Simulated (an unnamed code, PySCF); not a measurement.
# C2H5NO2 at 15 levels of theory: results, times and hardware

C2H5NO2 (SMILES NC(O)=CO) has 10 atoms, and is taken here as neutral and with spin multiplicity 1. A run at the CCSD(T)/def2-TZVPP level (225 basis functions) needed 2.6 min in the unnamed code, on 4 threads of an Arm Neoverse N1.

Neighbour distances include: C–O 1.36 to 1.37 Å, C–N 1.41 Å, C–C 1.33 Å, O–H 0.96 to 0.97 Å. Single points, computed with the unnamed code. Each run used 4 threads of an Arm Neoverse N1.

| Method | Basis | Energy (hartree) | Correlation energy (hartree) | HOMO–LUMO gap (eV) | Dipole (D) | Wall time | Notes |
| --- | --- | --- | --- | --- | --- | --- | --- |
| BLYP-D4 | def2-TZVPP (225 functions) | −284.45534 | – | 4.31 | – | 2.6 s |  |
| PBE-D3(BJ)-ATM | def2-TZVPP (225 functions) | −284.20145 | – | – | – | 2.3 s |  |
| B97M-V | def2-TZVPP (225 functions) | −284.45703 | – | 4.97 | – | 10 s |  |
| r²SCAN-D4 | def2-TZVPP (225 functions) | −284.36517 | – | 5.26 | 1.57 | 6.0 s | also forces |
| HSE06-D4 | def2-TZVPP (225 functions) | −284.19041 | – | 5.81 | – | 3.5 s |  |
| PBE0-D4 | def2-TZVPP (225 functions) | −284.20450 | – | 6.58 | – | 3.1 s |  |
| r²SCAN0-D4 | def2-TZVPP (225 functions) | −284.32408 | – | 7.23 | – | 5.5 s |  |
| PBE-QIDH | def2-TZVPP (225 functions) | −284.15511 | – | – | – | 7.0 s | 5 frozen orbitals |
| MP2 | def2-QZVPP (435 functions) | −284.00772 | −1.08722 | – | – | 25 s | 5 frozen orbitals |
| RPA@PBE | def2-TZVPP (225 functions) | −284.42241 | −1.57110 | – | – | 6.5 s | 5 frozen orbitals |
| CCSD(T) | def2-TZVPP (225 functions) | −283.98173 | −1.07432 | – | – | 2.6 min | 5 frozen orbitals |

On like hardware and at like settings, PBE-QIDH/def2-TZVPP took about 3.0 times as long as PBE-D3(BJ)-ATM/def2-TZVPP, RPA@PBE/def2-TZVPP about 2.8 times and CCSD(T)/def2-TZVPP about 68 times. No ratio to PBE-D3(BJ)-ATM/def2-TZVPP is drawn for r²SCAN-D4/def2-TZVPP or MP2/def2-QZVPP, since the runs differ in settings.

The geometry is the same as above. Single points, computed with PySCF 2.14.0. Settings: cc-pVDZ (95 functions). Each run used 1 thread of an Arm Neoverse V1.

| Method | Energy (hartree) | Correlation energy (hartree) | HOMO–LUMO gap (eV) | Dipole (D) | Notes |
| --- | --- | --- | --- | --- | --- |
| PBE | −284.08222 | – | 4.80 | 1.54 |  |
| r²SCAN | −284.25712 | – | 5.35 | 1.57 |  |
| PBE0 | −284.09434 | – | 7.10 | 1.57 |  |
| B2PLYP | −284.13272 | – | – | – | 5 frozen orbitals |
| CCSD(T) | −283.67248 | −0.86516 | – | – | 5 frozen orbitals |

The CCSD(T)/def2-TZVPP run was launched with `dft run in.yaml --threads 4 --pin off --events-out ev --progress --plain --max-ram 10444MiB`.

Each time is the wall time of a single run on a host shared with other jobs, which makes it rough. The times of the unnamed code are those of a development build of December 2026. Unless noted, its times include a search for a lower state from other starts. Results belong to these settings; their convergence is not shown here.
